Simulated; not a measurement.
# Timings for Hf3CuSi4O16: PBE, HSE06 and more

The system is a supercell of composition Hf3CuSi4O16 with a charge of −2 per cell. A run at the HSE06 level (24 atoms, 1×1×1 shifted k mesh) took 50 s, on one NVIDIA H100 GPU and 2 threads of an AMD EPYC 7R13 (Zen 3), building on an earlier run.

Cell: 24 atoms, edges of 6.647, 6.647 and 6.015 Å, angles of 90°, 11.07 Å³ per atom. Single points with forces, run with an electronic-structure code. Settings: a 1×1×1 shifted k mesh; spin-polarised; total moment held. Each one ran with one NVIDIA H100 GPU and 2 threads of an AMD EPYC 7R13 (Zen 3).
- PBE (plane waves to 550 eV with PAW (an earlier set)): 7.4 s; gap 0.32 eV, largest force 0.037 eV/Å, net moment 1.00 μB
- r²SCAN (plane waves to 500 eV with PAW (an earlier set)): 5.8 s; gap 0.93 eV, largest force 0.345 eV/Å, net moment 1.00 μB
- HSE06 (plane waves to 420 eV with PAW (an earlier set); started from an earlier run; also populations, field gradients and analysis of states): 50 s; gap 3.51 eV, largest force 0.431 eV/Å, net moment 1.00 μB

No ratio to PBE is drawn for r²SCAN or HSE06, since the runs differ in settings.

Each time is the wall time of a single run on a shared host, where other jobs can slow it. Other jobs may have used the GPU too. The program was a development build of December 2026, and later builds may differ in speed. With spin, its times can include a search for a lower state. Gaps lie between the cell's highest filled and lowest empty level on the k mesh. The 1×1×1 mesh is coarse, and a denser one would cost more. The results hold for the settings shown, and need not be converged.
